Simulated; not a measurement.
# How long does PBE0 take for C14H8O2?

C14H8O2 (SMILES O=C1c2ccccc2C(=O)c2ccccc21) has 24 atoms, and is taken here as neutral and with spin multiplicity 3, which need not be its ground state. A run at the PBE0-D4/def2-SVP level (264 basis functions) took 26 s, on 4 threads of an Intel Xeon Platinum 8488C (Sapphire Rapids). Every run below took under a minute.

Neighbour distances: C–O 1.23 Å, C–C 1.40 to 1.49 Å, C–H 1.10 Å. Single points, run with an electronic-structure code. Settings: def2-SVP (264 functions); unrestricted; no search from other starts. Hardware for each run: 4 threads of an Intel Xeon Platinum 8488C (Sapphire Rapids).
- PBE-D4 (started from an earlier run): 7.5 s; energy −687.42214 hartree
- PBE0-D4: 26 s; energy −687.42910 hartree

No ratio is drawn from the two times, since the runs differ in settings.

The PBE0-D4 run was launched with `dft run in.yaml --threads 4 --pin off --events-out ev --progress --plain --max-ram 6963MiB`.

Times are wall-clock times, each measured once on a host shared with other jobs, which makes it rough. The times of the program are those of a development build of December 2026. Results belong to these settings; their convergence is not shown here.
